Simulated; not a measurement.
How long does CCSD(T) take for TaH3SO3?

TaH3SO3 has 8 atoms, and is taken here as neutral and with spin multiplicity 3, which need not be its ground state. A run at the CCSD(T)/def2-SVP level (107 basis functions) finished in 86 s, on 2 threads of an Arm Neoverse V1. Every run below took under five minutes.

Neighbour distances: Ta–S 2.19 Å, Ta–O 1.91 Å, O–H 0.97 Å. Single points, computed with an electronic-structure code. Settings: def2-TZVP (188 functions); unrestricted; no search from other starts; core potential. Hardware for each run: 4 threads of an Arm Neoverse V2.

Method     Energy (hartree)  Wall time  Notes
PBE-D4     −682.54017        8.0 s      started from an earlier run
r²SCAN-D4  −682.80525        31 s       started from an earlier run
PBE0-D4    −682.51892        15 s

No ratio to PBE-D4 is drawn for r²SCAN-D4 or PBE0-D4, because of different settings or a start from an earlier run.

Another geometry was used too. Neighbour distances: Ta–S 2.40 Å, Ta–O 1.89 to 1.94 Å, O–H 0.96 to 0.97 Å. Single points, computed with an electronic-structure code. Settings: unrestricted; core potential. Hardware for each run: 2 threads of an Arm Neoverse V1.

Method   Basis                       Energy (hartree)  Correlation energy (hartree)  Wall time  Notes
MP2      def2-TZVPP (233 functions)  −681.79557        −1.24800                      30 s       8 frozen orbitals
CCSD(T)  def2-SVP (107 functions)    −681.07635        −0.97783                      86 s       8 frozen orbitals

No ratio is drawn from the two times, since the runs differ in settings.

The CCSD(T)/def2-SVP run was launched with:
    dft run input.yaml --threads 2 --pin off --max-ram 5220MiB --events-out events.jsonl --progress --plain --runs-dir runs

Each time is the wall time of a single run on a host shared with other jobs, which makes it rough. The times of the program are those of a development build of December 2026. Unless noted, its times include a search for a lower state from other starts. Results belong to these settings; their convergence is not shown here.
